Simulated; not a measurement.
The cost of calculations on SnSi11O24

The system is a supercell of composition SnSi11O24. A run at the HSE06 level (36 atoms, 1×1×1 shifted k mesh) needed 24 s, on 8 threads of an AMD EPYC 7R43 (Zen 3), building on an earlier run. Every run below took under a minute.

Cell: 36 atoms, edges of 7.454, 7.454 and 10.042 Å, angles of 70.3°, 70.3° and 71.4°, 13.36 Å³ per atom. Single points with forces, run with an electronic-structure code. Settings: a 1×1×1 shifted k mesh; no spin polarisation. Each run used 8 threads of an AMD EPYC 7R43 (Zen 3).

Method  Basis                         Gap (eV)  Largest force (eV/Å)  Wall time  Notes
PBE     PAW (an earlier set), 550 eV  4.47      0.012                 4.4 s
r²SCAN  PAW (an earlier set), 500 eV  5.10      0.400                 5.2 s
HSE06   PAW (an earlier set), 420 eV  6.39      0.581                 24 s       started from an earlier run; also populations and analysis of states

No ratio to PBE is drawn for r²SCAN or HSE06, since the runs differ in settings.

The HSE06 run was launched with:
    dft run input.yaml --threads 8 --pin off --max-ram 19783MiB --backend cpu --events-out ev --progress --plain --runs-dir out

Times are wall-clock times, each measured once on a host shared with other jobs, which makes it rough. The program was a development build of December 2026, and later builds may differ in speed. Gaps lie between the cell's highest filled and lowest empty level on the k mesh. The 1×1×1 mesh is coarse, and a denser one would cost more. Results belong to these settings; their convergence is not shown here.
